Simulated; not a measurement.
# C4H8F3N: results and run times by method

C4H8F3N (SMILES CC(CN)C(F)(F)F) has 16 atoms, and is taken here as neutral and with spin multiplicity 1. A run at the CCSD(T)/def2-SVP level (152 basis functions) needed 5.0 min, on 2 threads of an AMD EPYC (Zen 3). Every run below took under ten minutes.

Neighbour distances include: C–F 1.36 Å, C–N 1.46 Å, C–C 1.52 to 1.54 Å, N–H 1.03 Å. Single points, computed with an electronic-structure code. Hardware for each run: 2 threads of an AMD EPYC (Zen 3).

| Method | Basis | Energy (hartree) | Correlation energy (hartree) | Wall time | Notes |
| --- | --- | --- | --- | --- | --- |
| MP2 | def2-TZVPP (360 functions) | −510.76432 | −1.64192 | 71 s | 8 frozen orbitals |
| CCSD(T) | def2-SVP (152 functions) | −509.89019 | −1.37610 | 5.0 min | 8 frozen orbitals |

No ratio is drawn from the two times, since the runs differ in settings.

Another geometry was used too. Neighbour distances include: C–F 1.34 Å, C–N 1.45 Å, C–C 1.52 to 1.54 Å, N–H 1.01 Å. Single point, computed with an electronic-structure code. Settings: def2-SVP (152 functions); no search from other starts. r²SCAN-D4 took 13 s on 2 threads of an AMD EPYC (Zen 3). Result: energy −510.90371 hartree, HOMO–LUMO gap 7.29 eV.

The CCSD(T)/def2-SVP run was launched with `dft run input.yaml --threads 2 --pin off --max-ram 5220MiB --events-out events.jsonl --progress --plain --runs-dir runs`.

Times are wall-clock times, each measured once on a host shared with other jobs, which makes it rough. The times of the program are those of a development build of December 2026. Unless noted, its times include a search for a lower state from other starts. Results belong to these settings; their convergence is not shown here.
